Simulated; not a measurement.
# CH6BFSn at 8 levels of theory: results, times and hardware

CH6BFSn (SMILES C[B](F)[SnH3]) has 10 atoms, and is taken here as neutral and with spin multiplicity 1. A run at the CCSD(T)/def2-TZVPP level (227 basis functions) took 2.0 min, on 4 threads of an Arm Neoverse V2. Every run below took under five minutes.

Neighbour distances include: B–Sn 2.28 Å, B–F 1.33 Å, B–C 1.56 Å, Sn–H 1.71 Å. Single points, run with an electronic-structure code. Settings: core potential. Each run used 4 threads of an Arm Neoverse V2.

| Method | Basis | Energy (hartree) | Correlation energy (hartree) | HOMO–LUMO gap (eV) | Dipole (D) | Wall time | Notes |
| --- | --- | --- | --- | --- | --- | --- | --- |
| PBE-D4 | def2-TZVPP (227 functions) | −380.60477 | – | 4.20 | 1.62 | 1.7 s | also forces |
| r²SCAN-D4 | def2-TZVPP (227 functions) | −380.80254 | – | 4.75 | 1.65 | 2.9 s | also forces |
| B3LYP-D4 | def2-TZVPP (227 functions) | −380.90330 | – | 5.95 | 1.60 | 2.9 s | also forces |
| PBE0-D4 | def2-TZVPP (227 functions) | −380.63245 | – | 6.34 | – | 1.9 s |  |
| ωB97X-V | def2-TZVPP (227 functions) | −380.73878 | – | 10.79 | – | 5.5 s |  |
| B2PLYP | def2-TZVPP (227 functions) | −380.47406 | – | – | – | 3.5 s | 7 frozen orbitals |
| MP2 | def2-QZVPP (433 functions) | −380.05982 | −1.11511 | – | – | 13 s | 7 frozen orbitals |
| CCSD(T) | def2-TZVPP (227 functions) | −379.85598 | −0.92040 | – | – | 2.0 min | 7 frozen orbitals |

With matching settings and hardware, r²SCAN-D4/def2-TZVPP took about 1.7 times as long as PBE-D4/def2-TZVPP, and B3LYP-D4/def2-TZVPP about 1.7 times. No ratio to PBE-D4/def2-TZVPP is drawn for the other higher levels, since the runs differ in settings.

The CCSD(T)/def2-TZVPP run was launched with `dft run in.yaml --threads 4 --pin off --events-out ev --progress --plain --max-ram 10444MiB`.

Times are wall-clock times, each measured once on a shared host, where other jobs can slow it. The times of the program are those of a development build of December 2026. Unless noted, its times include a search for a lower state from other starts. Results belong to these settings; their convergence is not shown here.
